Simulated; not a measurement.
# Timings for SiP2: PBE, CCSDT(Q) and more

SiP2 has 3 atoms, and is taken here with a charge of +1 and with spin multiplicity 2. A run at the CCSDT(Q)/cc-pVTZ level (102 basis functions) finished in 58 s, on one NVIDIA H100 GPU and 2 threads of an AMD EPYC 7R13 (Zen 3). Every run below took under five minutes.

Neighbour distances: Si–P 2.04 Å. Single points, run with an electronic-structure code. Settings: unrestricted.

| Method | Basis | Energy (hartree) | Correlation energy (hartree) | Wall time | Hardware | Notes |
| --- | --- | --- | --- | --- | --- | --- |
| PBE | cc-pVDZ (54 functions) | −971.33599 | – | 15 s | 1 thread, Arm Neoverse V1 |  |
| r²SCAN | cc-pVDZ (54 functions) | −971.70791 | – | 40 s | 1 thread, Arm Neoverse V1 |  |
| HF | cc-pVDZ (54 functions) | −970.05339 | – | 4.7 s | 1 thread, Arm Neoverse V1 |  |
| B3LYP | cc-pVDZ (54 functions) | −971.83799 | – | 12 s | 1 thread, Arm Neoverse V1 |  |
| PBE0 | cc-pVDZ (54 functions) | −971.40575 | – | 14 s | 1 thread, Arm Neoverse V1 |  |
| ωB97M-V | cc-pVDZ (54 functions) | −971.72512 | – | 67 s | 1 thread, Arm Neoverse V1 |  |
| B2PLYP | cc-pVDZ (54 functions) | −971.40038 | – | 21 s | 1 thread, Arm Neoverse V1 | 15 frozen orbitals |
| MP2 | cc-pVDZ (54 functions) | −972.27891 | −0.22365 | 2.2 s | 1 thread, Arm Neoverse V1 | 15 frozen orbitals; no search from other starts; scalar-relativistic; also forces |
| RPA@PBE | cc-pVDZ (54 functions) | −970.48604 | −0.50408 | 18 s | 1 thread, Arm Neoverse V1 | 15 frozen orbitals |
| CCSD | cc-pVDZ (54 functions) | −970.33255 | −0.27916 | 24 s | 1 thread, Arm Neoverse V1 | 15 frozen orbitals |
| CCSD(T) | cc-pVDZ (54 functions) | −970.34979 | −0.29641 | 25 s | 1 thread, Arm Neoverse V1 | 15 frozen orbitals |
| CCSDT(Q) | cc-pVTZ (102 functions) | −970.46664 | −0.37696 | 58 s | 1 × NVIDIA H100 + 2 threads, AMD EPYC 7R13 (Zen 3) | 15 frozen orbitals |

No ratio to PBE/cc-pVDZ is drawn for the higher levels, because of different hardware or settings or searches for a lower state. ⟨S²⟩ of the unrestricted determinant reaches 2.01, against 0.75 for a pure spin state. The T1 diagnostic reaches 0.098, so coupled cluster is less dependable here than usual.

The CCSDT(Q)/cc-pVTZ run was launched with `dft run in.yaml --threads 2 --pin off --events-out ev --progress --plain --max-ram 15360MiB --backend cuda --devices 0, --max-vram 18GiB`.

Times are wall-clock times, each measured once on a shared host, where other jobs can slow it. Other jobs may have used the GPU too. The times of the program are those of a development build of December 2026. Unless noted, its times include a search for a lower state from other starts. The results hold for the settings shown, and need not be converged.
